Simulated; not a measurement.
How long does PBE0 take for C6H11?

C6H11 has 17 atoms, and is taken here with a charge of −1 and with spin multiplicity 3, which need not be its ground state. A run at the PBE0-D4/def2-TZVPD level (321 basis functions) needed 1.7 min, on 4 threads of an Arm Neoverse V2. Every run below took under five minutes.

Neighbour distances: C–C 1.49 to 1.54 Å, C–H 1.10 to 1.12 Å. Single points, computed with an electronic-structure code. Settings: def2-TZVPD (321 functions); unrestricted; no search from other starts. Hardware for each run: 4 threads of an Arm Neoverse V2.

Method   Energy (hartree)  Wall time  Notes
PBE-D4   −234.93152        24 s       started from an earlier run
LC-ωPBE  −235.08649        73 s       started from an earlier run
PBE0-D4  −234.96814        1.7 min

No ratio to PBE-D4 is drawn for LC-ωPBE or PBE0-D4, because of different settings or a start from an earlier run. The highest filled level lies above zero in at least one run, where the extra charge is then held only by the finite basis.

The PBE0-D4 run was launched with:
    dft run in.yaml --threads 4 --pin off --events-out ev --progress --plain --max-ram 4787MiB

Times are wall-clock times, each measured once on a host shared with other jobs, which makes it rough. The program was a development build of December 2026, and later builds may differ in speed. The results hold for the settings shown, and need not be converged.
